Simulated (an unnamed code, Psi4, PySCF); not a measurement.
# Timings for SO2ClF: PBE, CCSD(T) and more

SO2ClF (SMILES O=S(=O)(F)Cl) has 5 atoms, and is taken here as neutral and with spin multiplicity 1. A run at the CCSD(T)/def2-TZVPP level (177 basis functions) finished in 15 s in the unnamed code, on 4 threads of an Arm Neoverse V1.

Neighbour distances: S–Cl 2.02 Å, S–F 1.62 Å, S–O 1.41 Å. Single points, computed with PySCF 2.14.0.

| Method | Basis | Energy (hartree) | Correlation energy (hartree) | HOMO–LUMO gap (eV) | Dipole (D) | Hardware | Notes |
| --- | --- | --- | --- | --- | --- | --- | --- |
| BLYP | def2-SVP (78 functions) | −1108.10414 | – | 5.01 | 1.31 | 1 thread, Arm Neoverse V1 |  |
| PBE | def2-SVP (78 functions) | −1107.54832 | – | 5.08 | 1.24 | 1 thread, Arm Neoverse V1 |  |
| M06-L | def2-SVP (78 functions) | −1108.11291 | – | 5.68 | 1.22 | 1 thread, Arm Neoverse V1 |  |
| r²SCAN | def2-SVP (78 functions) | −1107.97408 | – | 5.63 | 1.30 | 1 thread, Arm Neoverse V1 |  |
| HF | 3-21G (53 functions) | −1100.31667 | – | 14.77 | 1.42 | 1 thread, Arm Neoverse V1 |  |
| B3LYP | def2-SVP (78 functions) | −1108.14782 | – | 7.11 | 1.49 | 1 thread, Arm Neoverse V1 |  |
| CAM-B3LYP | def2-SVP (78 functions) | −1108.07582 | – | 10.27 | 1.57 | 1 thread, Arm Neoverse V1 |  |
| PBE0 | def2-SVP (78 functions) | −1107.59440 | – | 7.71 | 1.45 | 1 thread, Arm Neoverse V1 |  |
| B2PLYP | def2-SVP (78 functions) | −1107.64181 | – | – | – | 1 thread, Arm Neoverse V1 | 13 frozen orbitals |
| MP2 | 6-31G* (78 functions) | −1106.84475 | −0.80478 | – | – | 1 thread, Arm Neoverse V1 | 13 frozen orbitals |
| G₀W₀@BP86 | def2-SVP (78 functions) | – | – | 12.47 | – | 1 thread, Intel Xeon at 2.5 GHz (Skylake/Cascade Lake) |  |
| CCSD(T) | def2-SVP (78 functions) | −1106.46506 | −0.87443 | – | – | 1 thread, Arm Neoverse V1 | 13 frozen orbitals |

The GW gap is that between quasiparticle levels.

Another geometry was used too. Neighbour distances: S–Cl 1.99 Å, S–F 1.55 Å, S–O 1.41 Å. Single points, computed with the unnamed code. Hardware for each run: 4 threads of an Arm Neoverse V1.

| Method | Basis | Energy (hartree) | Correlation energy (hartree) | HOMO–LUMO gap (eV) | Wall time | Notes |
| --- | --- | --- | --- | --- | --- | --- |
| BLYP-D4 | def2-TZVPP (177 functions) | −1108.79728 | – | 5.37 | 1.1 s |  |
| B97M-V | def2-TZVPP (177 functions) | −1108.50723 | – | 6.30 | 4.2 s |  |
| PBE0-D4 | def2-TZVPP (177 functions) | −1108.27632 | – | 8.10 | 2.3 s |  |
| PBE-QIDH | def2-TZVPP (177 functions) | −1108.06819 | – | – | 3.1 s | 13 frozen orbitals |
| MP2 | def2-QZVPP (311 functions) | −1107.52862 | −1.20025 | – | 10 s | 13 frozen orbitals |
| RPA@PBE | def2-TZVPP (177 functions) | −1107.86753 | −1.65910 | – | 3.2 s | 13 frozen orbitals |
| CCSD(T) | def2-TZVPP (177 functions) | −1107.44165 | −1.15252 | – | 15 s | 13 frozen orbitals |

With matching settings and hardware, PBE-QIDH/def2-TZVPP took about 2.7 times as long as BLYP-D4/def2-TZVPP, RPA@PBE/def2-TZVPP about 2.7 times and CCSD(T)/def2-TZVPP about 13 times. No ratio to BLYP-D4/def2-TZVPP is drawn for MP2/def2-QZVPP, since the runs differ in settings.

Neighbour distances: S–Cl 1.99 Å, S–F 1.55 Å, S–O 1.41 Å. Single points, run with Psi4 1.11. Settings: def2-SVP (78 functions).

| Method | Energy (hartree) | Correlation energy (hartree) | HOMO–LUMO gap (eV) | Dipole (D) | Hardware | Notes |
| --- | --- | --- | --- | --- | --- | --- |
| SVWN5 | −1103.63415 | – | 5.40 | 1.39 | 1 thread, Intel Xeon at 2.5 GHz (Skylake/Cascade Lake) | also forces |
| M06-L | −1108.11138 | – | 6.10 | 1.28 | 1 thread, Intel Xeon at 2.5 GHz (Skylake/Cascade Lake) | also forces |
| HF | −1105.59512 | – | 16.40 | 2.01 | 1 thread, AMD EPYC 7R43 (Zen 3) |  |
| B3LYP | −1108.14553 | – | 7.53 | 1.52 | 1 thread, Intel Xeon at 2.5 GHz (Skylake/Cascade Lake) | also forces |
| DSD-PBEP86 | −1107.03568 | – | – | – | 1 thread, Intel Xeon at 2.5 GHz (Skylake/Cascade Lake) | 13 frozen orbitals; density fitting for correlation |
| MP2 | −1106.43035 | −0.83523 | – | – | 1 thread, AMD EPYC 7R43 (Zen 3) | 13 frozen orbitals |
| MP3 | −1106.42658 | −0.83146 | – | – | 1 thread, Intel Xeon at 2.5 GHz (Skylake/Cascade Lake) | 13 frozen orbitals |
| CCSD(T) | −1106.46366 | −0.86854 | – | – | 1 thread, AMD EPYC 7R43 (Zen 3) | 13 frozen orbitals |

MP2 gives 96 % of the correlation energy of CCSD(T).

Neighbour distances at the start: S–Cl 2.08 Å, S–F 1.62 Å, S–O 1.45 Å. Geometry optimisations, run with the unnamed code.

| Method | Basis | Energy (hartree) | Dipole (D) | Wall time | Hardware |
| --- | --- | --- | --- | --- | --- |
| PBE-D4 | def2-SVP (78 functions) | −1107.55976 | 1.02 | 6.0 s | 2 threads, Intel Xeon Platinum 8375C (Ice Lake) |
| r²SCAN-D4 | def2-TZVPP (177 functions) | −1108.65413 | 1.48 | 26 s | 4 threads, Arm Neoverse V1 |
| B3LYP-D4 | def2-TZVPP (177 functions) | −1108.83775 | 1.59 | 21 s | 4 threads, Arm Neoverse V1 |

No ratio to PBE-D4/def2-SVP is drawn for r²SCAN-D4/def2-TZVPP or B3LYP-D4/def2-TZVPP, since the runs differ in hardware and settings.

The CCSD(T)/def2-TZVPP run was launched with `dft run in.yaml --threads 4 --pin off --events-out ev --progress --plain --max-ram 10444MiB`.

Each time is the wall time of a single run on a host shared with other jobs, which makes it rough. The unnamed code was a development build of December 2026, and later builds may differ in speed. Unless noted, its times include a search for a lower state from other starts. The results hold for the settings shown, and need not be converged.
